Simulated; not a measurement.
C3H9Al at 3 levels of theory: results, times and hardware

C3H9Al has 13 atoms, and is taken here with a charge of −1 and with spin multiplicity 2. A run at the PBE0-D4/def2-TZVPD level (235 basis functions) finished in 6.0 s, on 4 threads of an Intel Xeon Platinum 8259CL (Cascade Lake), building on an earlier run.

Neighbour distances: Al–C 1.97 Å, C–C 1.53 to 1.54 Å, Al–H 1.59 Å, C–H 1.10 to 1.11 Å. Single points, run with an electronic-structure code. Settings: def2-TZVPD (235 functions); unrestricted; no search from other starts; started from an earlier run. Each run used 4 threads of an Intel Xeon Platinum 8259CL (Cascade Lake).

Method     Energy (hartree)  Wall time
PBE-D4     −361.88456        4.5 s
r²SCAN-D4  −362.08843        6.5 s
PBE0-D4    −361.93097        6.0 s

No ratio to PBE-D4 is drawn for r²SCAN-D4 or PBE0-D4, because of a start from an earlier run. The highest filled level lies above zero in at least one run, where the extra charge is then held only by the finite basis.

The PBE0-D4 run was launched with:
    dft run in.yaml --threads 4 --pin off --events-out ev --progress --plain --max-ram 3916MiB

Each time is the wall time of a single run on a shared host, where other jobs can slow it. The program was a development build of December 2026, and later builds may differ in speed. The results hold for the settings shown, and need not be converged.
